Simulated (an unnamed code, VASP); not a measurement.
# SnP2O7 at 2 levels of theory: results, times and hardware

The system is a periodic cell of composition SnP2O7. A run at the r²SCAN level (40 atoms, 3×3×3 k mesh) finished in 1.8 min in the unnamed code, on 1 thread of an Arm Neoverse V1.

Cell: 40 atoms, space group Pa-3, edges of 8.350 Å, angles of 90°, 14.56 Å³ per atom. Single points with forces, stress, populations and field gradients, computed with the unnamed code. Settings: a 3×3×3 k mesh; no spin polarisation. Each run used 1 thread of an Arm Neoverse V1.
- PBE (plane waves to 420 eV with PAW; also fields on a grid): 68 s; gap 3.31 eV, pressure 0.6 GPa, largest force 0.155 eV/Å
- r²SCAN (plane waves to 500 eV with PAW): 1.8 min; gap 4.06 eV, pressure −4.9 GPa, largest force 0.223 eV/Å

No cost ratio is given, since the runs differ in settings.

Another cell: 40 atoms, space group Pa-3, edges of 8.250 Å, angles of 90°, 14.04 Å³ per atom. Single point with forces, stress and field gradients, computed with VASP 6.6.1. Settings: plane waves to 580 eV with PAW (O, P, Sn_d); a 3×3×3 k mesh; no spin polarisation. r²SCAN result: gap 4.54 eV, pressure −3.2 GPa, largest force 0.622 eV/Å.

The forces show that the atoms are well away from equilibrium.

The r²SCAN (unnamed code) run was launched with `dft run input.yaml --threads 1 --pin off --max-ram 2560MiB --backend cpu --events-out ev --progress --plain --runs-dir out`.

Times are wall-clock times, each measured once on a host shared with other jobs, which makes it rough. The times of the unnamed code are those of a development build of December 2026. Gaps are read on the k mesh, which can miss the band edges. Results belong to these settings; their convergence is not shown here.
